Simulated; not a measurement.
The cost of calculations on Li4B2O5

The system is a periodic cell of composition Li4B2O5. A run at the r²SCAN level (22 atoms, 5×4×4 k mesh) took 91 s, on 1 thread of an Intel Xeon Platinum 8259CL (Cascade Lake). Every run below took under five minutes.

Cell: 22 atoms, space group P-1, edges of 4.879, 7.021 and 7.065 Å, angles of 60.5°, 70.2° and 75°, 8.95 Å³ per atom. Single points with forces, stress, populations, fields on a grid and field gradients, computed with an electronic-structure code. Settings: a 5×4×4 k mesh; no spin polarisation. Each run used 1 thread of an Intel Xeon Platinum 8259CL (Cascade Lake).

Method  Basis        Gap (eV)  Pressure (GPa)  Largest force (eV/Å)  Wall time
PBE     PAW, 420 eV  4.85      −1.3            0.257                 47 s
r²SCAN  PAW, 500 eV  5.38      −5.0            0.415                 91 s

No ratio is drawn from the two times, since the runs differ in settings.

The r²SCAN run was launched with:
    dft run input.yaml --threads 1 --pin off --max-ram 2560MiB --backend cpu --events-out ev --progress --plain --runs-dir out

Times are wall-clock times, each measured once on a shared host, where other jobs can slow it. The times of the program are those of a development build of December 2026. Gaps are read on the k mesh, which can miss the band edges. The results hold for the settings shown, and need not be converged.
